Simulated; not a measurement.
How long does PBE0 take for C2Zr2?

C2Zr2 has 4 atoms, and is taken here with a charge of +1 and with spin multiplicity 2. A run at the PBE0-D4/def2-TZVP level (142 basis functions) needed 23 s, on 4 threads of an Arm Neoverse V1, building on an earlier run. Every run below took under a minute.

Neighbour distances: Zr–Zr 2.51 Å, Zr–C 2.09 to 2.16 Å, C–C 1.30 Å. Single points, computed with an electronic-structure code. Settings: def2-TZVP (142 functions); unrestricted; no search from other starts; core potential; started from an earlier run. Each run used 4 threads of an Arm Neoverse V1.

Method     Energy (hartree)  Wall time
PBE-D4     −169.85535        8.5 s
r²SCAN-D4  −169.91051        20 s
PBE0-D4    −169.79077        23 s

No ratio to PBE-D4 is drawn for r²SCAN-D4 or PBE0-D4, because of a start from an earlier run. ⟨S²⟩ of the unrestricted determinant reaches 1.31, against 0.75 for a pure spin state.

The PBE0-D4 run was launched with:
    dft run in.yaml --threads 4 --pin off --events-out ev --progress --plain --max-ram 3916MiB

Each time is the wall time of a single run on a shared host, where other jobs can slow it. The times of the program are those of a development build of December 2026. The results hold for the settings shown, and need not be converged.
